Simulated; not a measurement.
# H3S3 at 6 levels of theory: results, times and hardware

H3S3 has 6 atoms, and is taken here with a charge of +1 and with spin multiplicity 1. A run at the CCSD(T)/def2-TZVPP level (168 basis functions) needed 24 s, on 2 threads of an Arm Neoverse V2.

Neighbour distances: S–S 1.99 to 2.15 Å, S–H 1.35 Å. Single points, run with an electronic-structure code. Settings: def2-TZVPP (168 functions). Each run used 2 threads of an Arm Neoverse V2.
- PBE-D4: 1.4 s; energy −1195.61864 hartree
- r²SCAN-D4: 3.6 s; energy −1196.03933 hartree
- B3LYP-D4: 2.7 s; energy −1196.18075 hartree
- PBE0-D4: 2.4 s; energy −1195.70731 hartree, HOMO–LUMO gap 5.41 eV
- ωB97M-V: 8.0 s; energy −1196.04459 hartree
- CCSD(T) (15 frozen orbitals): 24 s; energy −1194.69420 hartree, correlation energy −0.60736 hartree

At the same numerical settings on the same kind of machine, r²SCAN-D4 took about 2.5 times as long as PBE-D4, ωB97M-V about 5.5 times and CCSD(T) about 16 times.

The CCSD(T) run was launched with `dft run in.yaml --threads 2 --pin off --events-out ev --progress --plain --max-ram 4352MiB`.

Each time is the wall time of a single run on a host shared with other jobs, which makes it rough. The program was a development build of December 2026, and later builds may differ in speed. Unless noted, its times include a search for a lower state from other starts. Results belong to these settings; their convergence is not shown here.
